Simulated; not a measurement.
# The cost of calculations on Pd9

The system is a slab of composition Pd9. A relaxation of the atoms at the r²SCAN level (9 atoms, 16×16×1 k mesh) needed 6.0 min, on 4 threads of an Arm Neoverse V1. Every run below took under ten minutes.

Starting cell: 9 atoms, edges of 2.751, 2.751 and 32.560 Å, angles of 90°. Relaxations of the atoms, computed with an electronic-structure code. Further output: fields on a grid. Settings: a 16×16×1 k mesh; no spin polarisation. Each one ran with 4 threads of an Arm Neoverse V1.

| Method | Basis | Gap (eV) | Wall time |
| --- | --- | --- | --- |
| PBE | PAW, 420 eV | none | 2.1 min |
| r²SCAN | PAW, 500 eV | none | 6.0 min |

No ratio is drawn from the two times, since the runs differ in settings.

The r²SCAN run was launched with `dft run input.yaml --threads 4 --pin off --max-ram 8192MiB --backend cpu --events-out ev --progress --plain --runs-dir out`.

Times are wall-clock times, each measured once on a host shared with other jobs, which makes it rough. The program was a development build of December 2026, and later builds may differ in speed. Results belong to these settings; their convergence is not shown here.
